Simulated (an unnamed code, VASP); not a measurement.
# How long does r²SCAN take for CeOsSi?

The system is a crystal of composition CeOsSi. A run at the r²SCAN level (6 atoms, 6×6×4 k mesh) took 2.4 min in the unnamed code, on 1 thread of an Arm Neoverse V1, building on an earlier run.

Cell: 6 atoms, space group P4/nmm, edges of 4.173, 4.173 and 6.966 Å, angles of 90°, 20.21 Å³ per atom. Single point with forces, stress, bands on a path, DOS, Bader charges, populations and fields on a grid, run with the unnamed code. Settings: plane waves to 500 eV with PAW; a 6×6×4 k mesh; no spin polarisation; started from an earlier run. r²SCAN took 2.4 min on 1 thread of an Arm Neoverse V1. Result: no gap, pressure 0.3 GPa, largest force 0.549 eV/Å.

The forces show that the atoms are well away from equilibrium.

Another cell: 6 atoms, space group P4/nmm, edges of 4.197, 4.197 and 7.007 Å, angles of 90°, 20.57 Å³ per atom. Single point with forces, stress and populations, computed with VASP 6.6.1. Settings: plane waves to 600 eV with PAW (Ce, Os, Si); a 6×6×4 k mesh; spin-polarised; PBE+U (U = 4.8 eV on Ce, 1.13 eV on Os). Result: no gap, pressure −1.1 GPa, largest force 0.612 eV/Å, net moment 0.41 μB.

The forces show that the atoms are well away from equilibrium.

The r²SCAN run was launched with `dft run input.yaml --threads 1 --pin off --max-ram 2560MiB --backend cpu --events-out ev --progress --plain --runs-dir out`.

Times are wall-clock times, each measured once on a host shared with other jobs, which makes it rough. The times of the unnamed code are those of a development build of December 2026. Some runs may not have reached the lowest state. The results hold for the settings shown, and need not be converged.
